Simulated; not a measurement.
# How long does CCSD(T) take for Si2H5OBr?

Si2H5OBr (SMILES [SiH3]O[SiH2]Br) has 9 atoms, and is taken here as neutral and with spin multiplicity 3, which need not be its ground state. A run at the CCSD(T)/6-31G* level (92 basis functions) took 30 s, on one NVIDIA H100 GPU and 2 threads of an AMD EPYC 7R13 (Zen 3). Every run below took under five minutes.

Neighbour distances: Si–Br 2.22 Å, Si–O 1.62 to 1.64 Å, Si–H 1.48 Å. Single point, run with an electronic-structure code. Settings: 6-31G* (92 functions); unrestricted. CCSD(T) (20 frozen orbitals) took 30 s on one NVIDIA H100 GPU and 2 threads of an AMD EPYC 7R13 (Zen 3). Result: energy −3228.20694 hartree, correlation energy −0.63534 hartree.

Another geometry was used too. Neighbour distances: Si–Br 2.23 Å, Si–O 1.64 to 1.67 Å, Si–H 1.48 to 1.49 Å. Single point, run with an electronic-structure code. Settings: def2-TZVPD (228 functions); unrestricted. PBE0 took 79 s on 2 threads of an Arm Neoverse V1. Result: energy −3230.68238 hartree.

The CCSD(T)/6-31G* run was launched with `dft run in.yaml --threads 2 --pin off --events-out ev --progress --plain --max-ram 22528MiB --backend cuda --devices 0, --max-vram 18GiB`.

Each time is the wall time of a single run on a shared host, where other jobs can slow it. Other jobs may have used the GPU too. The times of the program are those of a development build of December 2026. Unless noted, its times include a search for a lower state from other starts. The results hold for the settings shown, and need not be converged.
